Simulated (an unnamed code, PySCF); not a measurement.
# The cost of calculations on C4H7BO2Si

C4H7BO2Si (SMILES CC#CB1OC[SiH2]O1) has 15 atoms, and is taken here as neutral and with spin multiplicity 1. A run at the CCSD(T)/def2-SVP level (151 basis functions) needed 40 s in the unnamed code, on 4 threads of an Arm Neoverse V1.

Neighbour distances include: Si–O 1.69 Å, Si–C 1.92 Å, C–O 1.44 Å, B–O 1.37 to 1.38 Å. Single points, computed with the unnamed code. Hardware for each run: 4 threads of an Arm Neoverse V1.

| Method | Basis | Energy (hartree) | Correlation energy (hartree) | Wall time | Notes |
| --- | --- | --- | --- | --- | --- |
| MP2 | def2-TZVPP (357 functions) | −620.44102 | −1.30616 | 11 s | 12 frozen orbitals |
| CCSD(T) | def2-SVP (151 functions) | −619.79541 | −1.15032 | 40 s | 12 frozen orbitals |

No ratio is drawn from the two times, since the runs differ in settings.

Another geometry was used too. Neighbour distances include: Si–O 1.63 Å, Si–C 1.93 Å, C–O 1.43 Å, B–O 1.35 to 1.39 Å. NMR calculation with field gradients, run with PySCF 2.14.0 (with in-house routines). Settings: pcSseg-1 (178 functions); density fitting; PBE0. Result: mean C shielding 122.9 ppm, mean H shielding 28.19 ppm, HOMO–LUMO gap 7.39 eV.

Neighbour distances include: Si–O 1.63 Å, Si–C 1.93 Å, C–O 1.43 Å, B–O 1.35 to 1.39 Å. Single point, computed with the unnamed code. Settings: def2-SVP (151 functions); no search from other starts. r²SCAN-D4 took 2.1 s on 4 threads of an Arm Neoverse V1. Result: energy −620.95423 hartree.

The CCSD(T)/def2-SVP run was launched with `dft run input.yaml --threads 4 --pin off --max-ram 7830MiB --events-out events.jsonl --progress --plain --runs-dir runs`.

Each time is the wall time of a single run on a shared host, where other jobs can slow it. The unnamed code was a development build of December 2026, and later builds may differ in speed. Unless noted, its times include a search for a lower state from other starts. Results belong to these settings; their convergence is not shown here.
